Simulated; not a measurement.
# The cost of calculations on C4H3N3O

C4H3N3O (SMILES N#Cc1ccnn1O) has 11 atoms, and is taken here as neutral and with spin multiplicity 1. A run at the r²SCAN-D4/def2-SVP level (127 basis functions) needed 2.7 s, on 2 threads of an Arm Neoverse V2. Every run below took under ten seconds.

Neighbour distances include: N–O 1.36 Å, N–N 1.30 Å, C–N 1.15 to 1.35 Å, C–C 1.39 to 1.40 Å. Single points, computed with an electronic-structure code. Each one ran with 2 threads of an Arm Neoverse V2.

| Method | Basis | Energy (hartree) | HOMO–LUMO gap (eV) | Wall time | Notes |
| --- | --- | --- | --- | --- | --- |
| r²SCAN-D4 | def2-SVP (127 functions) | −393.10052 | 4.72 | 2.7 s | no search from other starts |
| HF | STO-3G (43 functions) | −386.31596 | – | 0.22 s |  |

No cost ratio is given, since the runs differ in settings.

The r²SCAN-D4/def2-SVP run was launched with `dft run input.yaml --threads 2 --pin off --max-ram 5220MiB --events-out events.jsonl --progress --plain --runs-dir runs`.

Each time is the wall time of a single run on a host shared with other jobs, which makes it rough. The times of the program are those of a development build of December 2026. Unless noted, its times include a search for a lower state from other starts. The results hold for the settings shown, and need not be converged.
